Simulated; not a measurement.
# Al2H4S: results and run times by method

Al2H4S has 7 atoms, and is taken here as neutral and with spin multiplicity 1. A run at the CCSD(T)/def2-TZVPP level (182 basis functions) needed 20 s, on 2 threads of an Arm Neoverse V2.

Neighbour distances: Al–S 2.11 to 2.29 Å, Al–Al 2.67 Å, Al–H 1.57 to 1.67 Å. Single points, run with an electronic-structure code. Settings: def2-TZVPP (182 functions). Hardware for each run: 2 threads of an Arm Neoverse V2.
- PBE-D4: 1.8 s; energy −885.09037 hartree
- r²SCAN-D4: 4.3 s; energy −885.46153 hartree
- B3LYP-D4: 2.3 s; energy −885.61803 hartree
- PBE0-D4: 2.6 s; energy −885.17421 hartree, HOMO–LUMO gap 5.66 eV
- ωB97M-V: 9.0 s; energy −885.47558 hartree
- CCSD(T) (15 frozen orbitals): 20 s; energy −884.19121 hartree, correlation energy −0.40318 hartree

With matching settings and hardware, r²SCAN-D4 took about 2.4 times as long as PBE-D4, ωB97M-V about 5.0 times and CCSD(T) about 11 times.

The CCSD(T) run was launched with `dft run in.yaml --threads 2 --pin off --events-out ev --progress --plain --max-ram 4352MiB`.

Times are wall-clock times, each measured once on a shared host, where other jobs can slow it. The times of the program are those of a development build of December 2026. Unless noted, its times include a search for a lower state from other starts. Results belong to these settings; their convergence is not shown here.
